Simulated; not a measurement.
# CH4OTe: results and run times by method

CH4OTe has 7 atoms, and is taken here as neutral and with spin multiplicity 1. A run at the CCSD(T)/def2-TZVPP level (168 basis functions) took 79 s, on 2 threads of an Arm Neoverse V1.

Neighbour distances: Te–O 2.21 Å, C–O 1.44 Å, O–H 0.96 Å, C–H 1.09 Å. Single points, run with an electronic-structure code. Settings: def2-TZVPP (168 functions); core potential. Hardware for each run: 2 threads of an Arm Neoverse V1.
- PBE-D4: 2.1 s; energy −383.61256 hartree
- r²SCAN-D4: 4.1 s; energy −383.79201 hartree
- B3LYP-D4: 2.9 s; energy −383.85817 hartree
- PBE0-D4: 2.8 s; energy −383.63626 hartree, HOMO–LUMO gap 2.90 eV
- ωB97M-V: 10 s; energy −383.67956 hartree
- CCSD(T) (6 frozen orbitals): 79 s; energy −382.95898 hartree, correlation energy −0.89389 hartree

With matching settings and hardware, r²SCAN-D4 took about 2.0 times as long as PBE-D4, ωB97M-V about 4.9 times and CCSD(T) about 38 times.

The CCSD(T) run was launched with `dft run in.yaml --threads 2 --pin off --events-out ev --progress --plain --max-ram 4352MiB`.

Each time is the wall time of a single run on a host shared with other jobs, which makes it rough. The program was a development build of December 2026, and later builds may differ in speed. Unless noted, its times include a search for a lower state from other starts. The results hold for the settings shown, and need not be converged.
